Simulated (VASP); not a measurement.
# PuB6: results and run times by method

The system is a crystal of composition PuB6. A run at the r²SCAN level (7 atoms, 8×8×8 k mesh) took 4.7 min in VASP, with 8 MPI ranks on an Intel Xeon Platinum 8375C (Ice Lake). Every run below took under five minutes.

Cell: 7 atoms, space group Pm-3m, edges of 4.116 Å, angles of 90°, 9.96 Å³ per atom. Single points with forces, stress and populations, computed with VASP 6.6.1. Settings: an 8×8×8 k mesh; spin-polarised.

| Method | Basis | Gap (eV) | Pressure (GPa) | Largest force (eV/Å) | Net moment (μB) | Wall time | Hardware | Notes |
| --- | --- | --- | --- | --- | --- | --- | --- | --- |
| LDA | PAW (B, Pu), 500 eV | none | −9.3 | 0.074 | 5.35 | 2.3 min | 1 MPI rank, Intel Xeon Platinum 8488C (Sapphire Rapids) | also fields on a grid |
| PBEsol | PAW (B, Pu), 500 eV | none | −4.5 | 0.081 | 5.40 | 2.4 min | 1 MPI rank, Intel Xeon Platinum 8488C (Sapphire Rapids) | also fields on a grid |
| r²SCAN | PAW (B, Pu), 800 eV | none | −0.1 | 0.108 | 5.50 | 4.7 min | 8 MPI ranks, Intel Xeon Platinum 8375C (Ice Lake) |  |

No ratio to LDA is drawn for r²SCAN, since the runs differ in hardware and settings. The time of r²SCAN includes a first step with PBE, which took 87 s. A busy host probably lengthened the runs of LDA, PBEsol and r²SCAN.

Each step of the r²SCAN run was launched with `mpirun -np 8 vasp_std > vasp.out`.

Times are wall-clock times, each measured once on a shared host, where other jobs can slow it. Some runs may not have reached the lowest state. The results hold for the settings shown, and need not be converged.
